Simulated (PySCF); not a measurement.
# C5H10FNO: results and run times by method

C5H10FNO (SMILES CC(F)C(=O)N(C)C) has 18 atoms, and is taken here as neutral and with spin multiplicity 1. A TDDFT calculation at the PBE0/def2-SVPD level (246 basis functions) finished in 58 s in PySCF, on 1 thread of an Arm Neoverse V1.

Neighbour distances include: C–F 1.39 Å, C–O 1.22 Å, C–N 1.35 to 1.45 Å, C–C 1.52 to 1.54 Å. TDDFT calculations with polarisability, run with PySCF 2.14.0 (with in-house routines). Settings: density fitting. Each one ran with 1 thread of an Arm Neoverse V1.
- LDA (IGLO-II, 236 functions; 3 singlets and 2 triplets): 33 s; lowest singlet excitation 5.11 eV, HOMO–LUMO gap 4.88 eV
- PBE0 (def2-SVPD, 246 functions; 6 singlets and 2 triplets; also fields on a grid): 58 s; lowest singlet excitation 5.48 eV, HOMO–LUMO gap 7.23 eV

No cost ratio is given, since the runs differ in settings.

Each time is the wall time of a single run on a host shared with other jobs, which makes it rough. Results belong to these settings; their convergence is not shown here.
